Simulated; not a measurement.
# CuP3H9: results and run times by method

CuP3H9 has 13 atoms, and is taken here with a charge of +2 and with spin multiplicity 2. A run at the PBE0-D4/def2-TZVP level (210 basis functions) took 42 s, on 4 threads of an Arm Neoverse N1.

Neighbour distances: Cu–P 2.31 to 2.32 Å, P–H 1.42 Å. Single points, computed with an electronic-structure code. Settings: def2-TZVP (210 functions); unrestricted; no search from other starts. Each run used 4 threads of an Arm Neoverse N1.

| Method | Energy (hartree) | Wall time | Notes |
| --- | --- | --- | --- |
| PBE-D4 | −2668.63689 | 19 s | started from an earlier run |
| revPBE-D4 | −2669.09841 | 18 s | started from an earlier run |
| PBE0-D4 | −2668.72479 | 42 s |  |

No ratio to PBE-D4 is drawn for PBE0-D4, since the runs differ in settings.

The PBE0-D4 run was launched with `dft run in.yaml --threads 4 --pin off --events-out ev --progress --plain --max-ram 8704MiB`.

Each time is the wall time of a single run on a shared host, where other jobs can slow it. The times of the program are those of a development build of December 2026. The results hold for the settings shown, and need not be converged.
